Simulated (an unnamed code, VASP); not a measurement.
# Ge16F at 2 levels of theory: results, times and hardware

The system is a supercell of composition Ge16F. A relaxation of the atoms at the r²SCAN level (17 atoms, 2×2×2 k mesh) finished in 2.2 min in the unnamed code, on 4 threads of an Arm Neoverse V2.

Starting cell: 17 atoms, edges of 8.004 Å, angles of 60°, 21.33 Å³ per atom. Relaxation of the atoms, computed with the unnamed code. Further output: fields on a grid. Settings: plane waves to 500 eV with PAW (an earlier set); a 2×2×2 k mesh; no spin polarisation. r²SCAN took 2.2 min on 4 threads of an Arm Neoverse V2. Result: no gap.

Starting cell: 17 atoms, edges of 8.004 Å, angles of 60°, 21.33 Å³ per atom. Its atoms' positions may differ from those above. Relaxation of the atoms, run with VASP 6.6.1. Settings: plane waves to 520 eV with PAW (F, Ge_d); a 2×2×2 k mesh; no spin polarisation; PBE. Result: no gap.

The r²SCAN run was launched with `dft run input.yaml --threads 4 --pin off --max-ram 10240MiB --backend cpu --events-out ev --progress --plain --runs-dir out`.

Times are wall-clock times, each measured once on a host shared with other jobs, which makes it rough. The unnamed code was a development build of December 2026, and later builds may differ in speed. The 2×2×2 mesh is coarse, and a denser one would cost more. Results belong to these settings; their convergence is not shown here.
